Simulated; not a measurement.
# Timings for C4H5FOSi: HF and r²SCAN

C4H5FOSi (SMILES FC1=CO[SiH2]C=C1) has 12 atoms, and is taken here as neutral and with spin multiplicity 1. A run at the r²SCAN-D4/def2-SVP level (127 basis functions) needed 2.7 s, on 2 threads of an Intel Xeon at 2.7 GHz. Every run below took under ten seconds.

Neighbour distances include: Si–O 1.65 Å, Si–C 1.87 Å, C–F 1.36 Å, C–O 1.33 Å. Single points, computed with an electronic-structure code. Each one ran with 2 threads of an Intel Xeon at 2.7 GHz.

| Method | Basis | Energy (hartree) | Wall time | Notes |
| --- | --- | --- | --- | --- |
| r²SCAN-D4 | def2-SVP (127 functions) | −619.44444 | 2.7 s | no search from other starts |
| HF | STO-3G (44 functions) | −609.98891 | 0.57 s |  |

No cost ratio is given, since the runs differ in settings.

The r²SCAN-D4/def2-SVP run was launched with `dft run input.yaml --threads 2 --pin off --max-ram 4350MiB --events-out events.jsonl --progress --plain --runs-dir runs`.

Times are wall-clock times, each measured once on a shared host, where other jobs can slow it. The program was a development build of December 2026, and later builds may differ in speed. Unless noted, its times include a search for a lower state from other starts. Results belong to these settings; their convergence is not shown here.
